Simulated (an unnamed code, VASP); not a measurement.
# SnTeS4 at 2 levels of theory: results, times and hardware

The system is a crystal of composition SnTeS4. A relaxation of cell and atoms at the r²SCAN+rVV10 level (6 atoms, 4×4×6 k mesh) took 32 min in VASP, with 1 MPI rank on an AMD EPYC (Zen 5).

Starting cell: 6 atoms, space group Cmmm, edges of 6.161, 6.161 and 3.837 Å, angles of 90°, 90° and 90.5°, 24.28 Å³ per atom. Relaxation of cell and atoms, computed with VASP 6.6.1. Settings: plane waves to 550 eV with PAW (S, Sn_d, Te); a 4×4×6 k mesh; no spin polarisation. r²SCAN+rVV10 took 32 min with 1 MPI rank on an AMD EPYC (Zen 5). Result: relaxed volume 24.28 Å³/atom, no gap.

The time of r²SCAN+rVV10 includes a first relaxation with PBE, which took 6.0 min.

Starting cell: 6 atoms, space group Cmmm, edges of 4.701, 4.701 and 6.028 Å, angles of 90°, 90° and 100.2°, 21.85 Å³ per atom. Relaxation of cell and atoms, computed with the unnamed code. Settings: plane waves to 420 eV with PAW; a 3×3×2 k mesh; no spin polarisation. PBE result: relaxed volume 27.14 Å³/atom, no gap.

Each step of the r²SCAN+rVV10 run was launched with `mpirun -np 1 vasp_std > vasp.out`.

Times are wall-clock times, each measured once on a shared host, where other jobs can slow it. The unnamed code was a development build of December 2026. The 3×3×2 mesh is coarse, and a denser one would cost more. Results belong to these settings; their convergence is not shown here.
